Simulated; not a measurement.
# How long does PBE0 take for CH3F3SeSi?

CH3F3SeSi has 9 atoms, and is taken here with a charge of −1 and with spin multiplicity 2. A run at the PBE0/def2-SVPD level (178 basis functions) needed 11 s, on 2 threads of an Arm Neoverse V2. Every run below took under a minute.

Neighbour distances: Si–Se 2.22 Å, C–Se 1.96 Å, Si–F 1.60 Å, C–H 1.10 Å. Single point, run with an electronic-structure code. Settings: def2-SVPD (178 functions); unrestricted; no search from other starts. PBE0 took 11 s on 2 threads of an Arm Neoverse V2. Result: energy −3029.32242 hartree.

Another geometry was used too. Neighbour distances: Si–Se 2.22 Å, C–Se 1.96 Å, Si–F 1.57 to 1.58 Å, C–H 1.09 Å. Single point with forces, computed with an electronic-structure code. Settings: cc-pVTZ-DK (239 functions); unrestricted. r²SCANh took 23 s on 4 threads of an Arm Neoverse V2. Result: energy −3059.82774 hartree.

The PBE0/def2-SVPD run was launched with `dft run input.yaml --threads 2 --pin off --max-ram 5220MiB --events-out events.jsonl --progress --plain --runs-dir runs`.

Times are wall-clock times, each measured once on a shared host, where other jobs can slow it. The program was a development build of December 2026, and later builds may differ in speed. Unless noted, its times include a search for a lower state from other starts. Results belong to these settings; their convergence is not shown here.
